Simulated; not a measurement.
# Timings for C12H9NO2Te: r²SCAN, B2PLYP and more

C12H9NO2Te (SMILES O=C(O)C=C1C[Te]c2c1[nH]c1ccccc21) has 25 atoms, and is taken here as neutral and with spin multiplicity 1. A run at the B2PLYP/def2-TZVP level (569 basis functions) took 16 s, on 8 threads of an Intel Xeon 6975P-C (Granite Rapids).

Neighbour distances include: C–Te 2.10 to 2.21 Å, C–O 1.22 to 1.37 Å, C–N 1.38 to 1.39 Å, C–C 1.38 to 1.52 Å. Single points, computed with an electronic-structure code. Settings: def2-TZVP (569 functions); core potential.
- PBE0-D4: 30 s on 8 threads of an Intel Xeon Platinum 8259CL (Cascade Lake); energy −935.45636 hartree
- B2PLYP (19 frozen orbitals; no search from other starts): 16 s on 8 threads of an Intel Xeon 6975P-C (Granite Rapids); energy −935.46051 hartree

No ratio is drawn from the two times, since the runs differ in hardware and settings.

Another geometry was used too. Neighbour distances include: C–Te 2.08 to 2.18 Å, C–O 1.21 to 1.36 Å, C–N 1.36 to 1.37 Å, C–C 1.36 to 1.49 Å. Single point, computed with an electronic-structure code. Settings: def2-SVP (281 functions); no search from other starts; core potential. r²SCAN-D4 took 5.7 s on 8 threads of an Intel Xeon Platinum 8259CL (Cascade Lake). Result: energy −935.18701 hartree, HOMO–LUMO gap 2.15 eV.

The B2PLYP/def2-TZVP run was launched with `dft run input.yaml --threads 8 --pin off --max-ram 27840MiB --events-out events.jsonl --progress --plain --runs-dir runs`.

Each time is the wall time of a single run on a host shared with other jobs, which makes it rough. The times of the program are those of a development build of December 2026. Unless noted, its times include a search for a lower state from other starts. Results belong to these settings; their convergence is not shown here.
